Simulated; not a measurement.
# Timings for MgB62N64: r²SCAN and HSE06

The system is a supercell of composition MgB62N64 with a charge of −4 per cell. A run at the HSE06 level (127 atoms, 1×1×1 shifted k mesh) took 30 s, on one NVIDIA H100 GPU and 4 threads of an AMD EPYC 7R13 (Zen 3). Every run below took under a minute.

Cell: 127 atoms, edges of 9.953, 9.953 and 12.991 Å, angles of 90°, 90° and 120°, 8.78 Å³ per atom. Single points with forces, computed with an electronic-structure code. Settings: a 1×1×1 shifted k mesh; no spin polarisation. Each one ran with one NVIDIA H100 GPU and 4 threads of an AMD EPYC 7R13 (Zen 3).
- r²SCAN (plane waves to 500 eV with PAW (an earlier set)): 6.6 s; gap 0.65 eV, largest force 0.300 eV/Å
- HSE06 (plane waves to 420 eV with PAW (an earlier set)): 30 s; gap 0.90 eV, largest force 0.401 eV/Å

No cost ratio is given, since the runs differ in settings. At one k point in this cell, the results of HSE06 may be off.

Each time is the wall time of a single run on a shared host, where other jobs can slow it. Other jobs may have used the GPU too. The times of the program are those of a development build of December 2026. Gaps lie between the cell's highest filled and lowest empty level on the k mesh. The 1×1×1 mesh is coarse, and a denser one would cost more. The results hold for the settings shown, and need not be converged.
